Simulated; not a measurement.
# C4H4F at 4 levels of theory: results, times and hardware

C4H4F (SMILES C=CC=[C-]F) has 9 atoms, and is taken here with a charge of −1 and with spin multiplicity 1. A run at the CCSD(T)/def2-SVPD level (135 basis functions) finished in 38 s, on 2 threads of an Intel Xeon at 2.5 GHz (Skylake/Cascade Lake).

Neighbour distances: C–F 1.43 Å, C–C 1.35 to 1.44 Å, C–H 1.09 to 1.10 Å. Single points, run with an electronic-structure code. Each one ran with 2 threads of an Intel Xeon at 2.5 GHz (Skylake/Cascade Lake).
- PBE0 (def2-TZVPD, 224 functions; also forces): 11 s; energy −254.41338 hartree, HOMO–LUMO gap 4.35 eV
- MP2 (def2-TZVPPD, 256 functions; 5 frozen orbitals): 17 s; energy −254.14127 hartree, correlation energy −0.90100 hartree
- CCSD(T) (def2-SVPD, 135 functions; 5 frozen orbitals): 38 s; energy −253.77237 hartree, correlation energy −0.81891 hartree

No ratio to PBE0/def2-TZVPD is drawn for MP2/def2-TZVPPD or CCSD(T)/def2-SVPD, since the runs differ in settings.

Another geometry was used too. Neighbour distances: C–F 1.47 Å, C–C 1.34 to 1.42 Å, C–H 1.08 to 1.10 Å. Single point, run with an electronic-structure code. Settings: def2-SVPD (135 functions); no search from other starts. r²SCAN-D4 took 2.9 s on 2 threads of an Intel Xeon at 2.5 GHz (Skylake/Cascade Lake). Result: energy −254.28582 hartree.

The CCSD(T)/def2-SVPD run was launched with `dft run input.yaml --threads 2 --pin off --max-ram 4350MiB --events-out events.jsonl --progress --plain --runs-dir runs`.

Each time is the wall time of a single run on a host shared with other jobs, which makes it rough. The times of the program are those of a development build of December 2026. Unless noted, its times include a search for a lower state from other starts. The results hold for the settings shown, and need not be converged.
